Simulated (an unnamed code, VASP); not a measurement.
# TaAs at 6 levels of theory: results, times and hardware

The system is a crystal of composition TaAs. A run at the G₀W₀@PBE level (4 atoms, 3×3×4 k mesh) needed 11 min in the unnamed code, on 4 threads of an Intel Xeon at 2.5 GHz (Skylake/Cascade Lake).

Cell: 4 atoms, space group I4_1md, edges of 6.353 Å, angles of 148.6°, 148.6° and 45.1°, 17.40 Å³ per atom. Single points, computed with the unnamed code. Settings: no spin polarisation.

| Method | Basis | k mesh | Gap (eV) | Pressure (GPa) | Largest force (eV/Å) | Wall time | Hardware | Notes |
| --- | --- | --- | --- | --- | --- | --- | --- | --- |
| PBE | PAW, 420 eV | 6×6×6 | 0.11 | 2.3 | 0.033 | 3.5 s | 2 threads, Arm Neoverse V1 | also forces and stress |
| r²SCAN | PAW, 500 eV | 9×9×9 | – | −0.5 | 0.002 | 53 s | 1 thread, Intel Xeon at 2.3 GHz | also forces, stress and bands on a path |
| B3LYP | PAW, 420 eV | 6×6×6 | none | 5.0 | 0.028 | 11 min | 2 threads, AMD EPYC 9R45 (Zen 5) | also forces, stress, bands on a path and fields on a grid |
| HSE06 | PAW, 420 eV | 6×6×6 | – | −2.2 | 0.017 | 10 min | 2 threads, AMD EPYC 9R45 (Zen 5) | also forces, stress and bands on a path |
| PBE0 | PAW, 420 eV | 8×8×8 | none | −2.4 | 0.008 | 2.0 min | 1 × NVIDIA H100 + 2 threads, AMD EPYC 7R13 (Zen 3) | also forces and stress |
| G₀W₀@PBE | PAW, 500 eV | 3×3×4 | 0.66 | – | – | 11 min | 4 threads, Intel Xeon at 2.5 GHz (Skylake/Cascade Lake) | 260 empty bands; screening to 220 eV; contour deformation |

No ratio to PBE is drawn for the higher levels, since the runs differ in hardware and settings. B3LYP gives no gap where PBE gives 0.11 eV. The 0.66 eV of G₀W₀@PBE is a quasiparticle gap; its starting point has 0.53 eV.

Starting cell: 4 atoms, space group I4_1md, edges of 3.488, 3.488 and 6.396 Å, angles of 74.2°, 74.2° and 90°, 17.95 Å³ per atom. Relaxation of cell and atoms, run with VASP 6.6.1. Settings: plane waves to 600 eV with PAW (As, Ta_pv); an 8×8×8 k mesh; no spin polarisation; r²SCAN. Result: relaxed volume 17.40 Å³/atom, no gap.

Starting cell: 4 atoms, space group I4_1md, edges of 6.348 Å, angles of 148.6°, 148.6° and 45.1°, 17.35 Å³ per atom. Relaxation of cell and atoms, computed with the unnamed code. Further output: fields on a grid. Settings: plane waves to 420 eV with PAW; a 6×6×6 k mesh; no spin polarisation. HSE06 took 3.8 min on 4 threads of an Arm Neoverse V2. Result: relaxed volume 17.20 Å³/atom, gap 0.14 eV.

The G₀W₀@PBE run was launched with `dft run input.yaml --threads 4 --pin off --max-ram 12288MiB --backend cpu --events-out ev --progress --plain --runs-dir out`.

Each time is the wall time of a single run on a shared host, where other jobs can slow it. Other jobs may have used the GPU too. The unnamed code was a development build of December 2026, and later builds may differ in speed. Gaps are read on the k mesh, which can miss the band edges. The results hold for the settings shown, and need not be converged.
